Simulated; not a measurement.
# How long does CCSD(T) take for Ir2O4?

Ir2O4 has 6 atoms, and is taken here as neutral and with spin multiplicity 1. A run at the CCSD(T)/def2-SVP level (120 basis functions) needed 88 s, on 4 threads of an Arm Neoverse V1, building on an earlier run. Every run below took under five minutes.

Neighbour distances: Ir–Ir 2.37 Å, Ir–O 1.69 to 2.08 Å, O–O 1.47 Å. Single points, computed with an electronic-structure code. Settings: no search from other starts; core potential; started from an earlier run. Hardware for each run: 4 threads of an Arm Neoverse V1.

| Method | Basis | Energy (hartree) | Correlation energy (hartree) | HOMO–LUMO gap (eV) | Dipole (D) | Wall time | Notes |
| --- | --- | --- | --- | --- | --- | --- | --- |
| LDA | def2-TZVP (204 functions) | −507.27825 | – | 0.35 | – | 1.4 s |  |
| PBE-D4 | def2-TZVP (204 functions) | −509.46789 | – | 0.41 | 1.21 | 2.9 s | also forces |
| r²SCAN-D4 | def2-TZVP (204 functions) | −509.58348 | – | 0.58 | – | 5.5 s |  |
| PBE0-D4 | def2-TZVP (204 functions) | −509.24140 | – | 2.22 | – | 4.8 s |  |
| r²SCAN0-D4 | def2-TZVP (204 functions) | −509.31594 | – | 2.34 | – | 8.0 s |  |
| PBE-QIDH | def2-TZVP (204 functions) | −508.85015 | – | – | – | 8.5 s | 4 frozen orbitals |
| MP2 | def2-TZVP (204 functions) | −508.20552 | −2.02979 | – | – | 6.0 s | 4 frozen orbitals |
| CCSD(T) | def2-SVP (120 functions) | −507.40950 | −1.67338 | – | – | 88 s | 4 frozen orbitals |

No ratio to PBE-D4/def2-TZVP is drawn for the higher levels, since the runs differ in settings. The T1 diagnostic reaches 0.052, so coupled cluster is less dependable here than usual.

The CCSD(T)/def2-SVP run was launched with `dft run in.yaml --threads 4 --pin off --events-out ev --progress --plain --max-ram 4787MiB`.

Times are wall-clock times, each measured once on a shared host, where other jobs can slow it. The program was a development build of December 2026, and later builds may differ in speed. Results belong to these settings; their convergence is not shown here.
